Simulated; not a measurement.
The cost of calculations on CH3PSi2

CH3PSi2 (SMILES C1=P[SiH]=[SiH]1) has 7 atoms, and is taken here as neutral and with spin multiplicity 1. A run at the r²SCAN-D4/def2-SVP level (83 basis functions) finished in 1.5 s, on 2 threads of an Intel Xeon Platinum 8259CL (Cascade Lake).

Neighbour distances include: Si–P 2.32 Å, Si–Si 2.33 Å, C–P 1.69 Å, Si–C 1.85 Å. Single points, run with an electronic-structure code. Each one ran with 2 threads of an Intel Xeon Platinum 8259CL (Cascade Lake).

Method     Basis                    Energy (hartree)  HOMO–LUMO gap (eV)  Wall time  Notes
r²SCAN-D4  def2-SVP (83 functions)  −959.71758        1.14                1.5 s      no search from other starts
HF         STO-3G (35 functions)    −947.10265        –                   0.26 s

No cost ratio is given, since the runs differ in settings.

The r²SCAN-D4/def2-SVP run was launched with:
    dft run input.yaml --threads 2 --pin off --max-ram 4350MiB --events-out events.jsonl --progress --plain --runs-dir runs

Each time is the wall time of a single run on a host shared with other jobs, which makes it rough. The program was a development build of December 2026, and later builds may differ in speed. Unless noted, its times include a search for a lower state from other starts. The results hold for the settings shown, and need not be converged.
